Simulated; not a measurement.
# CH2GeKLiO at 2 levels of theory: results, times and hardware

CH2GeKLiO has 7 atoms, and is taken here as neutral and with spin multiplicity 1. A run at the r²SCAN-D4/def2-SVP level (103 basis functions) took 2.5 s, on 2 threads of an Arm Neoverse V1.

Neighbour distances include: K–Ge 3.05 Å, Ge–C 1.90 Å, Li–Ge 2.81 Å, K–O 3.13 Å. Single points, run with an electronic-structure code. Each one ran with 2 threads of an Arm Neoverse V1.
- r²SCAN-D4 (def2-SVP, 103 functions; no search from other starts): 2.5 s; energy −2798.45203 hartree
- HF (STO-3G, 48 functions): 0.36 s; energy −2764.55817 hartree

No cost ratio is given, since the runs differ in settings.

The r²SCAN-D4/def2-SVP run was launched with `dft run input.yaml --threads 2 --pin off --max-ram 4350MiB --events-out events.jsonl --progress --plain --runs-dir runs`.

Times are wall-clock times, each measured once on a shared host, where other jobs can slow it. The program was a development build of December 2026, and later builds may differ in speed. Unless noted, its times include a search for a lower state from other starts. Results belong to these settings; their convergence is not shown here.
